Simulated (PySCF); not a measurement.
# What WP04 and PBE0 cost for C2H7FGeO2SSi

C2H7FGeO2SSi (SMILES C#C.O[Si](F)(S)[O][GeH3]) has 15 atoms, and is taken here as neutral and with spin multiplicity 1. An NMR calculation at the PBE0/pcSseg-1 level (209 basis functions) needed 46 s in PySCF, on 1 thread of an Intel Xeon 6975P-C (Granite Rapids). Every run below took under a minute.

Neighbour distances include: Ge–O 1.77 Å, Si–S 2.12 Å, Si–F 1.61 Å, Si–O 1.59 to 1.61 Å. No bond of normal length joins GeSiH5SO2F and C2H2, which come within 2.33 Å. NMR calculations with field gradients, run with PySCF 2.14.0 (with in-house routines). Settings: density fitting. Each run used 1 thread of an Intel Xeon 6975P-C (Granite Rapids).

| Method | Basis | Mean C shielding (ppm) | Mean H shielding (ppm) | HOMO–LUMO gap (eV) | Wall time |
| --- | --- | --- | --- | --- | --- |
| PBE0 | pcSseg-1 (209 functions) | 107.3 | 28.49 | 7.61 | 46 s |
| WP04 | 6-31G (112 functions) | 129.5 | 30.44 | 6.79 | 25 s |

No cost ratio is given, since the runs differ in settings.

Each time is the wall time of a single run on a shared host, where other jobs can slow it. The results hold for the settings shown, and need not be converged.
